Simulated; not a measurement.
# C2H5OSi: results and run times by method

C2H5OSi (SMILES [CH+]1OC[SiH2]1) has 9 atoms, and is taken here with a charge of +1 and with spin multiplicity 1. A run at the CCSD(T)/def2-TZVPP level (205 basis functions) finished in 66 s, on 2 threads of an Arm Neoverse V2.

Neighbour distances: Si–C 1.92 to 1.93 Å, C–O 1.26 to 1.51 Å, Si–H 1.47 Å, C–H 1.09 Å. Single points, run with an electronic-structure code. Settings: def2-TZVPP (205 functions). Each one ran with 2 threads of an Arm Neoverse V2.

| Method | Energy (hartree) | Correlation energy (hartree) | HOMO–LUMO gap (eV) | Wall time | Notes |
| --- | --- | --- | --- | --- | --- |
| PBE-D4 | −443.32502 | – | – | 2.2 s |  |
| r²SCAN-D4 | −443.54134 | – | – | 4.6 s |  |
| B3LYP-D4 | −443.68692 | – | – | 2.6 s |  |
| PBE0-D4 | −443.35877 | – | 6.39 | 3.1 s |  |
| ωB97M-V | −443.57374 | – | – | 9.5 s |  |
| CCSD(T) | −442.90762 | −0.71385 | – | 66 s | 8 frozen orbitals |

With matching settings and hardware, r²SCAN-D4 took about 2.1 times as long as PBE-D4, ωB97M-V about 4.3 times and CCSD(T) about 30 times.

The CCSD(T) run was launched with `dft run in.yaml --threads 2 --pin off --events-out ev --progress --plain --max-ram 4352MiB`.

Each time is the wall time of a single run on a shared host, where other jobs can slow it. The times of the program are those of a development build of December 2026. Unless noted, its times include a search for a lower state from other starts. Results belong to these settings; their convergence is not shown here.
